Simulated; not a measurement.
# What PBE and RPA@PBE cost for Sn2SCl6

Sn2SCl6 has 9 atoms, and is taken here as neutral and with spin multiplicity 1. A run at the RPA@PBE/def2-SVP level (178 basis functions) needed 8.0 s, on 4 threads of an Arm Neoverse V1, building on an earlier run. Every run below took under a minute.

Neighbour distances: Sn–Cl 2.34 to 2.35 Å, Sn–S 2.43 Å. Single points, run with an electronic-structure code. Settings: no search from other starts. Hardware for each run: 4 threads of an Arm Neoverse V1.

| Method | Basis | Energy (hartree) | Correlation energy (hartree) | HOMO–LUMO gap (eV) | Dipole (D) | Wall time | Notes |
| --- | --- | --- | --- | --- | --- | --- | --- |
| PBE-D4 | def2-SVP (178 functions) | −3586.03720 | – | 2.96 | – | 3.0 s | core potential; started from an earlier run |
| r²SCAN-D4 | def2-TZVP (359 functions) | −3588.40172 | – | 3.42 | – | 20 s | core potential; started from an earlier run |
| HF | STO-3G (117 functions) | −15047.79483 | – | 13.40 | – | 2.0 s |  |
| HSE06-D3(BJ) | def2-mTZVPP (261 functions) | −3587.32562 | – | – | 0.86 | 16 s | core potential; also forces |
| PBE0-D4 | def2-SVP (178 functions) | −3586.31091 | – | 5.05 | – | 6.0 s | core potential; started from an earlier run |
| MP2 | def2-SVP (178 functions) | −3581.67547 | −1.11347 | – | – | 5.5 s | 43 frozen orbitals; core potential; started from an earlier run |
| RPA@PBE | def2-SVP (178 functions) | −3582.25245 | −1.79652 | – | – | 8.0 s | 43 frozen orbitals; core potential; started from an earlier run |

No ratio to PBE-D4/def2-SVP is drawn for the higher levels, because of different settings or a start from an earlier run.

The RPA@PBE/def2-SVP run was launched with `dft run in.yaml --threads 4 --pin off --events-out ev --progress --plain --max-ram 4787MiB`.

Times are wall-clock times, each measured once on a host shared with other jobs, which makes it rough. The times of the program are those of a development build of December 2026. The results hold for the settings shown, and need not be converged.
